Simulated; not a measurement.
# How long does PBE0 take for Cu6Al2?

Cu6Al2 has 8 atoms, and is taken here with a charge of −1 and with spin multiplicity 2. A run at the PBE0-D4/def2-SVP level (222 basis functions) took 83 s, on 4 threads of an Arm Neoverse V2.

Neighbour distances: Cu–Cu 2.33 to 2.57 Å, Cu–Al 2.31 to 2.70 Å. Single points, computed with an electronic-structure code. Settings: def2-SVP (222 functions); unrestricted; no search from other starts. Hardware for each run: 4 threads of an Arm Neoverse V2.
- PBE-D4 (started from an earlier run): 20 s; energy −10324.95695 hartree
- r²SCAN-D4 (started from an earlier run): 62 s; energy −10326.56134 hartree
- PBE0-D4: 83 s; energy −10324.95647 hartree

No ratio to PBE-D4 is drawn for r²SCAN-D4 or PBE0-D4, because of different settings or a start from an earlier run. The highest filled level lies above zero in at least one run, where the extra charge is then held only by the finite basis.

The PBE0-D4 run was launched with `dft run in.yaml --threads 4 --pin off --events-out ev --progress --plain --max-ram 6963MiB`.

Each time is the wall time of a single run on a host shared with other jobs, which makes it rough. The program was a development build of December 2026, and later builds may differ in speed. The results hold for the settings shown, and need not be converged.
